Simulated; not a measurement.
# C3H5NO: results and run times by method

C3H5NO has 10 atoms, and is taken here with a charge of −1 and with spin multiplicity 2. A run at the r²SCAN/def2-SVP level (95 basis functions) took 14 s, on 2 threads of an Arm Neoverse V1. Every run below took under a minute.

Neighbour distances include: C–O 1.37 to 1.46 Å, C–N 1.40 Å, C–C 1.32 to 1.42 Å, N–H 1.01 Å. Single points, run with an electronic-structure code. Settings: unrestricted. Each run used 2 threads of an Arm Neoverse V1.

| Method | Basis | Energy (hartree) | Wall time | Notes |
| --- | --- | --- | --- | --- |
| SVWN5 | cc-pVTZ (220 functions) | −245.17694 | 9.0 s |  |
| r²SCAN | def2-SVP (95 functions) | −246.76575 | 14 s | also forces |

No cost ratio is given, since the runs differ in settings.

The r²SCAN/def2-SVP run was launched with `dft run in.yaml --threads 2 --pin off --events-out ev --progress --plain --max-ram 4352MiB`.

Each time is the wall time of a single run on a host shared with other jobs, which makes it rough. The times of the program are those of a development build of December 2026. Unless noted, its times include a search for a lower state from other starts. The results hold for the settings shown, and need not be converged.
